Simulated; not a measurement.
# C6H6FN at 3 levels of theory: results, times and hardware

C6H6FN (SMILES Cc1cccc(F)n1) has 14 atoms, and is taken here as neutral and with spin multiplicity 1. A run at the CCSD(T)/def2-SVP level (142 basis functions) needed 41 s, on 2 threads of an Intel Xeon at 2.7 GHz. Every run below took under a minute.

Neighbour distances: C–F 1.34 Å, C–N 1.31 to 1.34 Å, C–C 1.39 to 1.51 Å, C–H 1.09 to 1.10 Å. Single points, computed with an electronic-structure code. Each one ran with 2 threads of an Intel Xeon at 2.7 GHz.

| Method | Basis | Energy (hartree) | Correlation energy (hartree) | Wall time | Notes |
| --- | --- | --- | --- | --- | --- |
| MP2 | def2-TZVPP (332 functions) | −386.13610 | −1.39420 | 17 s | 8 frozen orbitals |
| CCSD(T) | def2-SVP (142 functions) | −385.51662 | −1.21438 | 41 s | 8 frozen orbitals |

No cost ratio is given, since the runs differ in settings.

Another geometry was used too. Neighbour distances: C–F 1.34 Å, C–N 1.31 to 1.33 Å, C–C 1.38 to 1.49 Å, C–H 1.08 to 1.09 Å. Single point, computed with an electronic-structure code. Settings: def2-SVP (142 functions); no search from other starts. r²SCAN-D4 took 2.3 s on 2 threads of an Intel Xeon at 2.7 GHz. Result: energy −386.35596 hartree, HOMO–LUMO gap 4.94 eV.

The CCSD(T)/def2-SVP run was launched with `dft run input.yaml --threads 2 --pin off --max-ram 5220MiB --events-out events.jsonl --progress --plain --runs-dir runs`.

Each time is the wall time of a single run on a shared host, where other jobs can slow it. The program was a development build of December 2026, and later builds may differ in speed. Unless noted, its times include a search for a lower state from other starts. Results belong to these settings; their convergence is not shown here.
